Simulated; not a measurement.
# HfIn14O24: results and run times by method

The system is a supercell of composition HfIn14O24 with a charge of −2 per cell. A run at the HSE06 level (39 atoms, 1×1×1 shifted k mesh) finished in 16 s, on one NVIDIA H100 GPU and 2 threads of an AMD EPYC 7R13 (Zen 3), building on an earlier run. Every run below took under a minute.

Cell: 39 atoms, edges of 8.910 Å, angles of 109.5°, 13.96 Å³ per atom. Single points with forces, run with an electronic-structure code. Settings: a 1×1×1 shifted k mesh; no spin polarisation. Hardware for each run: one NVIDIA H100 GPU and 2 threads of an AMD EPYC 7R13 (Zen 3).
- PBE (plane waves to 550 eV with PAW (an earlier set)): 3.1 s; gap 3.45 eV, largest force 0.029 eV/Å
- r²SCAN (plane waves to 500 eV with PAW (an earlier set)): 4.7 s; gap 3.96 eV, largest force 0.223 eV/Å
- HSE06 (plane waves to 420 eV with PAW (an earlier set); started from an earlier run; also populations and analysis of states): 16 s; gap 5.00 eV, largest force 0.351 eV/Å

No ratio to PBE is drawn for r²SCAN or HSE06, since the runs differ in settings.

Times are wall-clock times, each measured once on a shared host, where other jobs can slow it. Other jobs may have used the GPU too. The program was a development build of December 2026, and later builds may differ in speed. Gaps lie between the cell's highest filled and lowest empty level on the k mesh. The 1×1×1 mesh is coarse, and a denser one would cost more. Results belong to these settings; their convergence is not shown here.
